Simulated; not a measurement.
# C2H9AlB2: results and run times by method

C2H9AlB2 has 14 atoms, and is taken here as neutral and with spin multiplicity 1. A run at the CCSD(T)/def2-SVP level (119 basis functions) needed 12 s, on 2 threads of an Intel Xeon Platinum 8488C (Sapphire Rapids). Every run below took under a minute.

Neighbour distances include: Al–C 1.94 Å, Al–B 2.12 to 2.17 Å, B–C 1.60 Å, B–B 1.70 Å. Single points, run with an electronic-structure code. Hardware for each run: 2 threads of an Intel Xeon Platinum 8488C (Sapphire Rapids).

| Method | Basis | Energy (hartree) | Correlation energy (hartree) | Wall time | Notes |
| --- | --- | --- | --- | --- | --- |
| MP2 | def2-TZVPP (292 functions) | −372.95211 | −0.67351 | 9.6 s | 9 frozen orbitals |
| CCSD(T) | def2-SVP (119 functions) | −372.69422 | −0.63994 | 12 s | 9 frozen orbitals |

No ratio is drawn from the two times, since the runs differ in settings.

The CCSD(T)/def2-SVP run was launched with `dft run input.yaml --threads 2 --pin off --max-ram 5220MiB --events-out events.jsonl --progress --plain --runs-dir runs`.

Times are wall-clock times, each measured once on a shared host, where other jobs can slow it. The program was a development build of December 2026, and later builds may differ in speed. Unless noted, its times include a search for a lower state from other starts. Results belong to these settings; their convergence is not shown here.
